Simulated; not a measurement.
# How long does r²SCAN take for MgCd2Te3?

The system is a crystal of composition MgCd2Te3. A run at the r²SCAN level (6 atoms, 6×6×4 k mesh) needed 31 s, on 1 thread of an Intel Xeon 6975P-C (Granite Rapids).

Cell: 6 atoms, space group P3m1, edges of 4.659, 4.659 and 11.373 Å, angles of 90°, 90° and 120°, 35.63 Å³ per atom. Single points with forces and stress, run with an electronic-structure code. Settings: a 6×6×4 k mesh; no spin polarisation. Each run used 1 thread of an Intel Xeon 6975P-C (Granite Rapids).

| Method | Basis | Gap (eV) | Pressure (GPa) | Largest force (eV/Å) | Wall time | Notes |
| --- | --- | --- | --- | --- | --- | --- |
| PBE | PAW, 420 eV | 1.00 | 0.0 | 0.008 | 2.7 min | also bands on a path, DOS, Bader charges, populations and fields on a grid |
| r²SCAN | PAW, 500 eV | 1.50 | −0.9 | 0.024 | 31 s |  |

No ratio is drawn from the two times, since the runs differ in settings.

The r²SCAN run was launched with `dft run input.yaml --threads 1 --pin off --max-ram 2560MiB --backend cpu --events-out ev --progress --plain --runs-dir out`.

Times are wall-clock times, each measured once on a shared host, where other jobs can slow it. The program was a development build of December 2026, and later builds may differ in speed. Gaps are read on the k mesh, which can miss the band edges. The results hold for the settings shown, and need not be converged.
